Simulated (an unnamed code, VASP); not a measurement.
# The cost of calculations on InAlSb2

The system is a crystal of composition InAlSb2. A relaxation of cell and atoms at the r²SCAN+rVV10 level (8 atoms, 6×6×6 k mesh) needed 69 s in the unnamed code, on 4 threads of an Arm Neoverse V2.

Starting cell: 8 atoms, space group I4_1/amd, edges of 7.210 Å, angles of 132°, 132° and 70.2°, 25.36 Å³ per atom. Relaxation of cell and atoms, run with the unnamed code. Settings: plane waves to 500 eV with PAW; a 6×6×6 k mesh; no spin polarisation. r²SCAN+rVV10 took 69 s on 4 threads of an Arm Neoverse V2. Result: relaxed volume 25.62 Å³/atom, no gap.

The cell is the same as at the start above. Single point with forces, stress and fields on a grid, run with VASP 6.6.1. Settings: plane waves to 500 eV with PAW (Al, In_d, Sb); a 6×6×6 k mesh; no spin polarisation; PBEsol. Result: no gap, pressure 0.1 GPa, largest force 0.013 eV/Å.

A busy host probably lengthened the run of PBEsol.

The r²SCAN+rVV10 run was launched with `dft run input.yaml --threads 4 --pin off --max-ram 4608MiB --backend cpu --events-out ev --progress --plain --runs-dir out`.

Each time is the wall time of a single run on a shared host, where other jobs can slow it. The unnamed code was a development build of December 2026, and later builds may differ in speed. The results hold for the settings shown, and need not be converged.
